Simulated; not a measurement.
# The cost of calculations on CH3BrSi2

CH3BrSi2 (SMILES [SiH2]=C=[SiH]Br) has 7 atoms, and is taken here as neutral and with spin multiplicity 1. A run at the r²SCAN-D4/def2-SVP level (97 basis functions) took 6.3 s, on 1 thread of an AMD EPYC (Zen 3). Every run below took under ten seconds.

Neighbour distances: Si–Br 2.26 Å, Si–C 1.76 Å, Si–H 1.46 to 1.47 Å. Single points, run with an electronic-structure code. Hardware for each run: 1 thread of an AMD EPYC (Zen 3).
- r²SCAN-D4 (def2-SVP, 97 functions; no search from other starts): 6.3 s; energy −3192.34498 hartree, HOMO–LUMO gap 1.61 eV
- HF (STO-3G, 44 functions): 0.92 s; energy −3154.79517 hartree

No cost ratio is given, since the runs differ in settings.

The r²SCAN-D4/def2-SVP run was launched with `dft run input.yaml --threads 1 --pin off --max-ram 2610MiB --events-out events.jsonl --progress --plain --runs-dir runs`.

Each time is the wall time of a single run on a shared host, where other jobs can slow it. The times of the program are those of a development build of December 2026. Unless noted, its times include a search for a lower state from other starts. Results belong to these settings; their convergence is not shown here.
